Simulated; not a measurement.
# The cost of calculations on InSn31O64

The system is a supercell of composition InSn31O64 with a charge of +1 per cell. A run at the HSE06 level (96 atoms, 1×1×1 k mesh) finished in 18 s, on one NVIDIA H100 GPU and 4 threads of an AMD EPYC 7R13 (Zen 3), building on an earlier run.

Cell: 96 atoms, edges of 11.626, 11.626 and 13.654 Å, angles of 54°, 54° and 71.9°, 12.58 Å³ per atom. Single points with forces, run with an electronic-structure code. Settings: a 1×1×1 k mesh; no spin polarisation. Each run used one NVIDIA H100 GPU and 4 threads of an AMD EPYC 7R13 (Zen 3).
- PBE (plane waves to 420 eV with PAW (an earlier set); started from an earlier run): 2.5 s; gap 0.40 eV, largest force 0.005 eV/Å
- r²SCAN (plane waves to 500 eV with PAW (an earlier set)): 3.2 s; gap 0.41 eV, largest force 0.170 eV/Å
- HSE06 (plane waves to 420 eV with PAW (an earlier set); started from an earlier run; also populations and analysis of states): 18 s; gap 0.52 eV, largest force 0.270 eV/Å

No ratio to PBE is drawn for r²SCAN or HSE06, since the runs differ in settings. From PBE to HSE06 the gap goes from 0.40 to 0.52 eV. At one k point in this cell, the results of HSE06 may be off.

Each time is the wall time of a single run on a host shared with other jobs, which makes it rough. Other jobs may have used the GPU too. The program was a development build of December 2026, and later builds may differ in speed. Gaps lie between the cell's highest filled and lowest empty level on the k mesh. The results hold for the settings shown, and need not be converged.
